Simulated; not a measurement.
# What PBEsol and HSE06 cost for Si

The system is a periodic cell of composition Si. A run at the HSE06 level (64 atoms, 1×1×1 shifted k mesh) took 38 s, on one NVIDIA H100 GPU and 2 threads of an AMD EPYC 7R13 (Zen 3).

Cell: 64 atoms, space group P1, edges of 10.583, 10.583 and 10.866 Å, angles of 90°, 19.02 Å³ per atom. Single points with forces, populations and analysis of states, computed with an electronic-structure code. Settings: plane waves to 420 eV with PAW; a 1×1×1 shifted k mesh; no spin polarisation; symmetry off. Each one ran with one NVIDIA H100 GPU and 2 threads of an AMD EPYC 7R13 (Zen 3).

| Method | Gap (eV) | Largest force (eV/Å) | Wall time | Notes |
| --- | --- | --- | --- | --- |
| PBEsol | 0.40 | 6.227 | 5.4 s | also stress |
| HSE06 | 1.06 | 6.611 | 38 s |  |

No ratio is drawn from the two times, since the runs differ in settings. From PBEsol to HSE06 the gap goes from 0.40 to 1.06 eV. The forces show that the atoms are well away from equilibrium.

The HSE06 run was launched with `dft run in.yaml --threads 2 --pin off --max-ram 30400MiB --runs-dir r --events-out ev --progress --plain --backend cuda --devices 0, --max-vram 18GiB`.

Times are wall-clock times, each measured once on a host shared with other jobs, which makes it rough. Other jobs may have used the GPU too. The program was a development build of December 2026, and later builds may differ in speed. Gaps are read on the k mesh, which can miss the band edges. Results belong to these settings; their convergence is not shown here.
